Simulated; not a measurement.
# C2H5BLi at 4 levels of theory: results, times and hardware

C2H5BLi has 9 atoms, and is taken here with a charge of −1 and with spin multiplicity 1. A run at the CCSD(T)/def2-SVPD level (112 basis functions) needed 7.2 s, on 2 threads of an Intel Xeon 6975P-C (Granite Rapids). Every run below took under ten seconds.

Neighbour distances include: C–C 1.23 Å, B–C 1.58 Å, Li–C 2.28 Å, Li–B 2.22 Å. Single points, run with an electronic-structure code. Each run used 2 threads of an Intel Xeon 6975P-C (Granite Rapids).
- PBE0 (def2-TZVPD, 173 functions; also forces): 2.5 s; energy −111.44782 hartree, HOMO–LUMO gap 4.54 eV
- MP2 (def2-TZVPPD, 218 functions; 3 frozen orbitals): 4.2 s; energy −111.28984 hartree, correlation energy −0.51609 hartree
- CCSD(T) (def2-SVPD, 112 functions; 3 frozen orbitals): 7.2 s; energy −111.13513 hartree, correlation energy −0.48018 hartree

No ratio to PBE0/def2-TZVPD is drawn for MP2/def2-TZVPPD or CCSD(T)/def2-SVPD, since the runs differ in settings.

Another geometry was used too. Neighbour distances include: C–C 1.21 Å, B–C 1.57 Å, Li–C 2.45 Å, Li–B 2.25 Å. Single point, computed with an electronic-structure code. Settings: def2-SVPD (112 functions); no search from other starts. r²SCAN-D4 took 0.93 s on 2 threads of an Intel Xeon 6975P-C (Granite Rapids). Result: energy −111.40374 hartree.

The CCSD(T)/def2-SVPD run was launched with `dft run input.yaml --threads 2 --pin off --max-ram 4350MiB --events-out events.jsonl --progress --plain --runs-dir runs`.

Times are wall-clock times, each measured once on a shared host, where other jobs can slow it. The times of the program are those of a development build of December 2026. Unless noted, its times include a search for a lower state from other starts. The results hold for the settings shown, and need not be converged.
